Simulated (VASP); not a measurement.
# CeO: results and run times by method

The system is a crystal of composition CeO. A run at the r²SCAN-D4+U level (2 atoms, 9×9×9 k mesh) took 2.9 min in VASP, with 1 MPI rank on an Intel Xeon 6975P-C (Granite Rapids).

Cell: 2 atoms, space group Fm-3m, edges of 3.512 Å, angles of 60°, 15.31 Å³ per atom. Single points, computed with VASP 6.6.1.

| Method | Basis | k mesh | Gap (eV) | Pressure (GPa) | Wall time | Hardware | Notes |
| --- | --- | --- | --- | --- | --- | --- | --- |
| PBE | PAW (Ce, O), 600 eV | 14×14×14 | none | 1.6 | 47 s | 1 MPI rank, AMD EPYC 7R13 (Zen 3) | no spin polarisation; also fields on a grid |
| r²SCAN-D4+U | PAW (Ce, O), 800 eV | 9×9×9 | 0.15 | 1.3 | 2.9 min | 1 MPI rank, Intel Xeon 6975P-C (Granite Rapids) | U = 3 eV on Ce; spin-polarised; also populations |

No ratio is drawn from the two times, since the runs differ in hardware and settings. The time of r²SCAN-D4+U includes a first step with PBE, which took 63 s.

Each step of the r²SCAN-D4+U run was launched with `mpirun -np 1 vasp_std > vasp.out`.

Times are wall-clock times, each measured once on a host shared with other jobs, which makes it rough. Gaps are read on the k mesh, which can miss the band edges. Some runs may not have reached the lowest state. Results belong to these settings; their convergence is not shown here.
